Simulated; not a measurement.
# AlBH4SeO: results and run times by method

AlBH4SeO (SMILES B[O+]1[AlH2-][Se]1) has 8 atoms, and is taken here as neutral and with spin multiplicity 1. A run at the r²SCAN-D4/def2-SVP level (98 basis functions) took 2.0 s, on 2 threads of an Arm Neoverse V1. Every run below took under ten seconds.

Neighbour distances include: Al–Se 2.36 Å, Se–O 2.12 Å, Al–O 1.79 Å, B–O 1.32 Å. Single points, run with an electronic-structure code. Hardware for each run: 2 threads of an Arm Neoverse V1.
- r²SCAN-D4 (def2-SVP, 98 functions; no search from other starts): 2.0 s; energy −2745.94420 hartree
- HF (STO-3G, 41 functions): 0.24 s; energy −2713.17864 hartree

No ratio is drawn from the two times, since the runs differ in settings.

The r²SCAN-D4/def2-SVP run was launched with `dft run input.yaml --threads 2 --pin off --max-ram 4350MiB --events-out events.jsonl --progress --plain --runs-dir runs`.

Times are wall-clock times, each measured once on a host shared with other jobs, which makes it rough. The program was a development build of December 2026, and later builds may differ in speed. Unless noted, its times include a search for a lower state from other starts. Results belong to these settings; their convergence is not shown here.
